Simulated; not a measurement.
# How long does PBE0 take for Bi8H12O18?

Bi8H12O18 has 38 atoms, and is taken here with a charge of −1 and with spin multiplicity 2. A run at the PBE0-D4/def2-SVP level (520 basis functions) took 13 s, on one NVIDIA H100 GPU and 2 threads of an AMD EPYC 7R13 (Zen 3). Every run below took under a minute.

Neighbour distances: Bi–Bi 3.35 to 3.68 Å, Bi–O 2.05 to 2.64 Å, O–H 0.97 to 1.00 Å. Single points, computed with an electronic-structure code. Settings: def2-SVP (520 functions); unrestricted; no search from other starts; density fitting; core potential. Each one ran with one NVIDIA H100 GPU and 2 threads of an AMD EPYC 7R13 (Zen 3).

| Method | Energy (hartree) | Wall time | Notes |
| --- | --- | --- | --- |
| PBE-D4 | −3076.72882 | 8.5 s | started from an earlier run |
| B97M-V | −3077.32823 | 16 s | started from an earlier run |
| PBE0-D4 | −3076.36283 | 13 s |  |

No ratio to PBE-D4 is drawn for B97M-V or PBE0-D4, because of different settings or a start from an earlier run. The highest filled level lies above zero in at least one run, where the extra charge is then held only by the finite basis.

The PBE0-D4 run was launched with `dft run in.yaml --threads 2 --pin off --events-out ev --progress --plain --max-ram 22528MiB --backend cuda --devices 0, --max-vram 18GiB`.

Times are wall-clock times, each measured once on a shared host, where other jobs can slow it. Other jobs may have used the GPU too. The times of the program are those of a development build of December 2026. Results belong to these settings; their convergence is not shown here.
